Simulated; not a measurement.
# Timings for CH4NaSi: PBE, CCSD(T) and more

CH4NaSi has 7 atoms, and is taken here with a charge of −1 and with spin multiplicity 1. A run at the CCSD(T)/def2-TZVPPD level (188 basis functions) took 30 s, on 2 threads of an Intel Xeon Platinum 8488C (Sapphire Rapids). Every run below took under a minute.

Neighbour distances include: Na–Si 3.19 Å, Si–C 1.77 Å, Na–C 2.61 Å, Si–H 1.55 Å. Single points, computed with an electronic-structure code. Settings: def2-TZVPPD (188 functions). Each run used 2 threads of an Intel Xeon Platinum 8488C (Sapphire Rapids).

| Method | Energy (hartree) | Correlation energy (hartree) | HOMO–LUMO gap (eV) | Wall time | Notes |
| --- | --- | --- | --- | --- | --- |
| PBE-D4 | −491.96579 | – | – | 1.8 s |  |
| r²SCAN-D4 | −492.19884 | – | – | 2.9 s |  |
| B3LYP-D4 | −492.34033 | – | – | 2.7 s |  |
| PBE0-D4 | −492.00912 | – | 3.81 | 2.2 s |  |
| ωB97M-V | −492.21929 | – | – | 7.5 s |  |
| CCSD(T) | −491.49691 | −0.55795 | – | 30 s | 7 frozen orbitals |

On like hardware and at like settings, r²SCAN-D4 took about 1.6 times as long as PBE-D4, ωB97M-V about 4.2 times and CCSD(T) about 17 times.

The CCSD(T) run was launched with `dft run in.yaml --threads 2 --pin off --events-out ev --progress --plain --max-ram 4352MiB`.

Times are wall-clock times, each measured once on a host shared with other jobs, which makes it rough. The program was a development build of December 2026, and later builds may differ in speed. Unless noted, its times include a search for a lower state from other starts. The results hold for the settings shown, and need not be converged.
